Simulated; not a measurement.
# Timings for Li9O5: PBE, RPA@PBE and more

Li9O5 has 14 atoms, and is taken here as neutral and with spin multiplicity 2. A run at the RPA@PBE/def2-TZVP level (281 basis functions) needed 25 s, on 4 threads of an Arm Neoverse V2, building on an earlier run.

Neighbour distances: Li–O 1.78 to 2.10 Å, Li–Li 2.37 to 2.85 Å. Single points, run with an electronic-structure code. Settings: def2-TZVP (281 functions); unrestricted; no search from other starts; started from an earlier run. Each run used 4 threads of an Arm Neoverse V2.

| Method | Energy (hartree) | Correlation energy (hartree) | Dipole (D) | Wall time | Notes |
| --- | --- | --- | --- | --- | --- |
| PBE-D4 | −443.94234 | – | 1.24 | 11 s | also forces |
| r²SCAN-D4 | −444.30021 | – | – | 21 s |  |
| CAM-B3LYP-D4 | −444.30947 | – | – | 60 s |  |
| LC-ωPBE | −444.12092 | – | – | 32 s |  |
| PBE0-D4 | −443.92302 | – | – | 17 s |  |
| B2PLYP | −444.23107 | – | – | 85 s | 5 frozen orbitals |
| MP2 | −443.58623 | −1.61316 | – | 18 s | 5 frozen orbitals |
| RPA@PBE | −444.49632 | −2.67193 | – | 25 s | 5 frozen orbitals |

No ratio to PBE-D4 is drawn for the higher levels, since the runs differ in settings.

The RPA@PBE run was launched with `dft run in.yaml --threads 4 --pin off --events-out ev --progress --plain --max-ram 4787MiB`.

Each time is the wall time of a single run on a shared host, where other jobs can slow it. The times of the program are those of a development build of December 2026. The results hold for the settings shown, and need not be converged.
